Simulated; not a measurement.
# Timings for C2H7LiO2Si: HF and r²SCAN

C2H7LiO2Si has 13 atoms, and is taken here as neutral and with spin multiplicity 1. A run at the r²SCAN-D4/def2-SVP level (118 basis functions) finished in 9.1 s, on 2 threads of an AMD EPYC (Zen 3). Every run below took under ten seconds.

Neighbour distances include: Si–O 1.57 to 1.72 Å, Si–C 1.90 Å, Li–Si 2.50 Å, C–O 1.40 Å. Single points, run with an electronic-structure code. Each one ran with 2 threads of an AMD EPYC (Zen 3).

| Method | Basis | Energy (hartree) | Wall time | Notes |
| --- | --- | --- | --- | --- |
| r²SCAN-D4 | def2-SVP (118 functions) | −527.59859 | 9.1 s | no search from other starts |
| HF | STO-3G (41 functions) | −519.63864 | 1.5 s |  |

No cost ratio is given, since the runs differ in settings.

The r²SCAN-D4/def2-SVP run was launched with `dft run input.yaml --threads 2 --pin off --max-ram 4350MiB --events-out events.jsonl --progress --plain --runs-dir runs`.

Times are wall-clock times, each measured once on a shared host, where other jobs can slow it. The program was a development build of December 2026, and later builds may differ in speed. Unless noted, its times include a search for a lower state from other starts. The results hold for the settings shown, and need not be converged.
